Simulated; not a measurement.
# What HF and r²SCAN cost for CHClGaSi

CHClGaSi (SMILES [SiH]#[C][Ga][Cl]) has 5 atoms, and is taken here as neutral and with spin multiplicity 2. A run at the r²SCAN-D4/def2-SVP level (87 basis functions) took 3.6 s, on 1 thread of an Intel Xeon 6975P-C (Granite Rapids).

Neighbour distances: Ga–Cl 2.18 Å, Ga–C 2.19 Å, Si–C 1.72 Å, Si–H 1.46 Å. Single points, computed with an electronic-structure code. Settings: unrestricted. Hardware for each run: 1 thread of an Intel Xeon 6975P-C (Granite Rapids).
- r²SCAN-D4 (def2-SVP, 87 functions; no search from other starts): 3.6 s; energy −2712.53347 hartree
- HF (STO-3G, 42 functions): 5.4 s; energy −2678.98649 hartree

No cost ratio is given, since the runs differ in settings. ⟨S²⟩ of the unrestricted determinant reaches 2.34, against 0.75 for a pure spin state.

The r²SCAN-D4/def2-SVP run was launched with `dft run input.yaml --threads 1 --pin off --max-ram 2610MiB --events-out events.jsonl --progress --plain --runs-dir runs`.

Each time is the wall time of a single run on a host shared with other jobs, which makes it rough. The times of the program are those of a development build of December 2026. Unless noted, its times include a search for a lower state from other starts. Results belong to these settings; their convergence is not shown here.
